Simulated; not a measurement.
# C3H6N2OSi2: results and run times by method

C3H6N2OSi2 (SMILES C[SiH](C#N)O[SiH2]C#N) has 14 atoms, and is taken here as neutral and with spin multiplicity 1. A run at the CCSD(T)/def2-SVP level (150 basis functions) needed 33 s, on 4 threads of an Arm Neoverse V1. Every run below took under a minute.

Neighbour distances include: Si–O 1.65 to 1.66 Å, Si–C 1.85 to 1.87 Å, C–N 1.17 Å, Si–H 1.48 Å. Single points, computed with an electronic-structure code. Each one ran with 4 threads of an Arm Neoverse V1.

| Method | Basis | Energy (hartree) | Correlation energy (hartree) | HOMO–LUMO gap (eV) | Dipole (D) | Wall time | Notes |
| --- | --- | --- | --- | --- | --- | --- | --- |
| PBE0 | def2-SVPD (219 functions) | −880.72846 | – | 7.96 | 3.92 | 6.9 s | also forces |
| MP2 | def2-TZVPP (354 functions) | −880.30567 | −1.31204 | – | – | 11 s | 16 frozen orbitals |
| CCSD(T) | def2-SVP (150 functions) | −879.57459 | −1.15539 | – | – | 33 s | 16 frozen orbitals |

No ratio to PBE0/def2-SVPD is drawn for MP2/def2-TZVPP or CCSD(T)/def2-SVP, since the runs differ in settings.

Another geometry was used too. Neighbour distances include: Si–O 1.62 to 1.63 Å, Si–C 1.87 to 1.89 Å, C–N 1.14 to 1.15 Å, Si–H 1.46 Å. Single point, computed with an electronic-structure code. Settings: def2-SVP (150 functions); no search from other starts. r²SCAN-D4 took 2.1 s on 4 threads of an Arm Neoverse V1. Result: energy −881.08044 hartree.

The CCSD(T)/def2-SVP run was launched with `dft run input.yaml --threads 4 --pin off --max-ram 7830MiB --events-out events.jsonl --progress --plain --runs-dir runs`.

Each time is the wall time of a single run on a host shared with other jobs, which makes it rough. The times of the program are those of a development build of December 2026. Unless noted, its times include a search for a lower state from other starts. Results belong to these settings; their convergence is not shown here.
